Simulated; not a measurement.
# What PBE and CCSD(T) cost for BGeSiH5

BGeSiH5 has 8 atoms, and is taken here as neutral and with spin multiplicity 1. A run at the CCSD(T)/def2-TZVPP level (191 basis functions) needed 70 s, on 2 threads of an Arm Neoverse V2.

Neighbour distances: B–Ge 1.87 Å, B–Si 1.90 Å, Ge–H 1.53 Å, Si–H 1.50 Å. No bond of normal length joins BGeSiH3, H and H, which come within 0.81 Å. Single points, run with an electronic-structure code. Settings: def2-TZVPP (191 functions). Hardware for each run: 2 threads of an Arm Neoverse V2.

| Method | Energy (hartree) | Correlation energy (hartree) | HOMO–LUMO gap (eV) | Wall time | Notes |
| --- | --- | --- | --- | --- | --- |
| PBE-D4 | −2393.69026 | – | – | 2.2 s |  |
| r²SCAN-D4 | −2394.13803 | – | – | 4.6 s |  |
| B3LYP-D4 | −2394.28048 | – | – | 3.3 s |  |
| PBE0-D4 | −2393.77133 | – | 3.41 | 3.5 s |  |
| ωB97M-V | −2394.01990 | – | – | 12 s |  |
| CCSD(T) | −2392.26955 | −0.55731 | – | 70 s | 15 frozen orbitals |

With matching settings and hardware, r²SCAN-D4 took about 2.1 times as long as PBE-D4, ωB97M-V about 5.5 times and CCSD(T) about 32 times.

The CCSD(T) run was launched with `dft run in.yaml --threads 2 --pin off --events-out ev --progress --plain --max-ram 4352MiB`.

Each time is the wall time of a single run on a host shared with other jobs, which makes it rough. The program was a development build of December 2026, and later builds may differ in speed. Unless noted, its times include a search for a lower state from other starts. Results belong to these settings; their convergence is not shown here.
